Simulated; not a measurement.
# What PBE and r²SCAN cost for BeBr3F4

The system is a crystal of composition BeBr3F4. A run at the r²SCAN level (8 atoms, 6×10×4 k mesh) needed 86 s, on 1 thread of an Arm Neoverse V2.

Cell: 8 atoms, space group Pm, edges of 6.460, 3.017 and 9.729 Å, angles of 90°, 99° and 90°, 23.41 Å³ per atom. Single points with forces and stress, run with an electronic-structure code. Settings: a 6×10×4 k mesh; no spin polarisation. Each one ran with 1 thread of an Arm Neoverse V2.

| Method | Basis | Gap (eV) | Pressure (GPa) | Largest force (eV/Å) | Wall time | Notes |
| --- | --- | --- | --- | --- | --- | --- |
| PBE | PAW, 420 eV | none | 0.0 | 0.006 | 5.4 min | also bands on a path, DOS, Bader charges, populations and fields on a grid |
| r²SCAN | PAW, 500 eV | none | −1.5 | 0.345 | 86 s |  |

No ratio is drawn from the two times, since the runs differ in settings.

The r²SCAN run was launched with `dft run input.yaml --threads 1 --pin off --max-ram 2560MiB --backend cpu --events-out ev --progress --plain --runs-dir out`.

Each time is the wall time of a single run on a host shared with other jobs, which makes it rough. The program was a development build of December 2026, and later builds may differ in speed. Results belong to these settings; their convergence is not shown here.
